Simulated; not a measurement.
C29H12N4ORu at 9 levels of theory: results, times and hardware

C29H12N4ORu has 47 atoms, and is taken here as neutral and with spin multiplicity 1. A run at the RPA@PBE/def2-SVP level (567 basis functions) took 23 s, on one NVIDIA H100 GPU and 2 threads of an AMD EPYC 7R13 (Zen 3), building on an earlier run. Every run below took under a minute.

Neighbour distances include: Ru–N 2.06 Å, Ru–C 1.77 Å, C–O 1.17 Å, C–N 1.38 Å. Single points, computed with an electronic-structure code. Settings: no search from other starts. Each one ran with one NVIDIA H100 GPU and 2 threads of an AMD EPYC 7R13 (Zen 3).

Method     Basis                     Energy (hartree)  Correlation energy (hartree)  HOMO–LUMO gap (eV)  Dipole (D)  Wall time  Notes
PBE-D4     def2-SVP (567 functions)  −1498.78345       –                             1.75                1.62        13 s       density fitting; core potential; started from an earlier run; also forces
revPBE-D4  def2-SVP (567 functions)  −1500.30944       –                             1.76                –           12 s       density fitting; core potential; started from an earlier run
B97M-V     def2-SVP (567 functions)  −1500.31285       –                             1.91                –           18 s       density fitting; core potential; started from an earlier run
r²SCAN-D4  def2-SVP (567 functions)  −1499.61331       –                             1.89                1.75        14 s       density fitting; core potential; started from an earlier run; also forces
HF         STO-3G (209 functions)    −5778.00721       –                             6.80                –           13 s
PBE0-D4    def2-SVP (567 functions)  −1498.75115       –                             2.89                –           12 s       density fitting; core potential; started from an earlier run
ωB97M-V    def2-SVP (567 functions)  −1499.74880       –                             5.67                –           15 s       density fitting; core potential; started from an earlier run
MP2        def2-SVP (567 functions)  −1495.68879       −5.04035                      –                   –           26 s       34 frozen orbitals; core potential; started from an earlier run
RPA@PBE    def2-SVP (567 functions)  −1497.76512       −7.43369                      –                   –           23 s       34 frozen orbitals; core potential; started from an earlier run

No ratio to PBE-D4/def2-SVP is drawn for the higher levels, because of different settings or a start from an earlier run. A busy host probably lengthened the runs of revPBE-D4/def2-SVP, HF/STO-3G and PBE0-D4/def2-SVP.

The RPA@PBE/def2-SVP run was launched with:
    dft run in.yaml --threads 2 --pin off --events-out ev --progress --plain --max-ram 32768MiB --backend cuda --devices 0, --max-vram 18GiB

Times are wall-clock times, each measured once on a host shared with other jobs, which makes it rough. Other jobs may have used the GPU too. The program was a development build of December 2026, and later builds may differ in speed. The results hold for the settings shown, and need not be converged.
